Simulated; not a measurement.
GaPNHF at 3 levels of theory: results, times and hardware

GaPNHF (SMILES F[P]1[NH+]=[Ga-2]1) has 5 atoms, and is taken here with a charge of −1 and with spin multiplicity 1. A run at the CCSD(T)/def2-SVPD level (113 basis functions) took 13 s, on 2 threads of an Arm Neoverse V1. Every run below took under a minute.

Neighbour distances include: Ga–P 2.59 Å, Ga–N 1.98 Å, P–F 1.80 Å, P–N 1.72 Å. Single points, computed with an electronic-structure code. Each one ran with 2 threads of an Arm Neoverse V1.

Method   Basis                        Energy (hartree)  Correlation energy (hartree)  Wall time  Notes
MP2      def2-TZVPPD (196 functions)  −2419.42319       −0.84323                      4.5 s      16 frozen orbitals
CCSD(T)  def2-SVPD (113 functions)    −2418.78896       −0.75802                      13 s       16 frozen orbitals

No ratio is drawn from the two times, since the runs differ in settings.

Another geometry was used too. Neighbour distances include: Ga–P 2.42 Å, Ga–N 1.92 Å, P–F 1.80 Å, P–N 1.69 Å. Single point, computed with an electronic-structure code. Settings: def2-SVPD (113 functions); no search from other starts. r²SCAN-D4 took 2.1 s on 2 threads of an Arm Neoverse V1. Result: energy −2420.92039 hartree.

The CCSD(T)/def2-SVPD run was launched with:
    dft run input.yaml --threads 2 --pin off --max-ram 4350MiB --events-out events.jsonl --progress --plain --runs-dir runs

Each time is the wall time of a single run on a shared host, where other jobs can slow it. The times of the program are those of a development build of December 2026. Unless noted, its times include a search for a lower state from other starts. The results hold for the settings shown, and need not be converged.
